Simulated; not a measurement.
# The cost of calculations on ZnH4O2

ZnH4O2 has 7 atoms, and is taken here as neutral and with spin multiplicity 1. A run at the CCSD(T)/def2-TZVPP level (182 basis functions) took 27 s, on 4 threads of an Arm Neoverse V2.

Neighbour distances: Zn–O 1.79 to 1.94 Å, Zn–H 1.84 to 1.85 Å, O–H 0.96 Å. The geometry comes from a search for a transition state. Single points, computed with an electronic-structure code. Hardware for each run: 4 threads of an Arm Neoverse V2.

| Method | Basis | Energy (hartree) | Correlation energy (hartree) | HOMO–LUMO gap (eV) | Wall time | Notes |
| --- | --- | --- | --- | --- | --- | --- |
| LDA | def2-TZVPP (182 functions) | −1928.30277 | – | – | 0.60 s |  |
| PBE-D4 | def2-TZVPP (182 functions) | −1931.86745 | – | – | 0.95 s |  |
| B97M-V | def2-TZVPP (182 functions) | −1931.88454 | – | – | 4.0 s |  |
| r²SCAN-D4 | def2-TZVPP (182 functions) | −1932.20570 | – | – | 1.9 s |  |
| HF | STO-3G (32 functions) | −1907.09705 | – | – | 0.20 s |  |
| B3LYP-D4 | def2-TZVPP (182 functions) | −1932.35182 | – | – | 1.1 s |  |
| PBE0-D4 | def2-TZVPP (182 functions) | −1931.87952 | – | 7.18 | 1.2 s |  |
| ωB97M-V | def2-TZVPP (182 functions) | −1932.13556 | – | – | 4.1 s |  |
| PBE-QIDH | def2-TZVPP (182 functions) | −1931.61244 | – | – | 2.3 s | 11 frozen orbitals |
| MP2 | def2-QZVPP (334 functions) | −1931.04860 | −1.12076 | – | 6.0 s | 11 frozen orbitals |
| RPA@PBE | def2-TZVPP (182 functions) | −1931.26913 | −1.46389 | – | 2.0 s | 11 frozen orbitals |
| CCSD(T) | def2-TZVPP (182 functions) | −1930.91266 | −1.03635 | – | 27 s | 11 frozen orbitals |

On like hardware and at like settings, PBE-QIDH/def2-TZVPP took about 0.57 times as long as B97M-V/def2-TZVPP, RPA@PBE/def2-TZVPP about 0.51 times and CCSD(T)/def2-TZVPP about 6.7 times. A ratio under one can come from fewer iterations or a quieter host. No ratio to B97M-V/def2-TZVPP is drawn for MP2/def2-QZVPP, since the runs differ in settings.

The CCSD(T)/def2-TZVPP run was launched with `dft run in.yaml --threads 4 --pin off --events-out ev --progress --plain --max-ram 9574MiB`.

Times are wall-clock times, each measured once on a host shared with other jobs, which makes it rough. The program was a development build of December 2026, and later builds may differ in speed. Unless noted, its times include a search for a lower state from other starts. The results hold for the settings shown, and need not be converged.
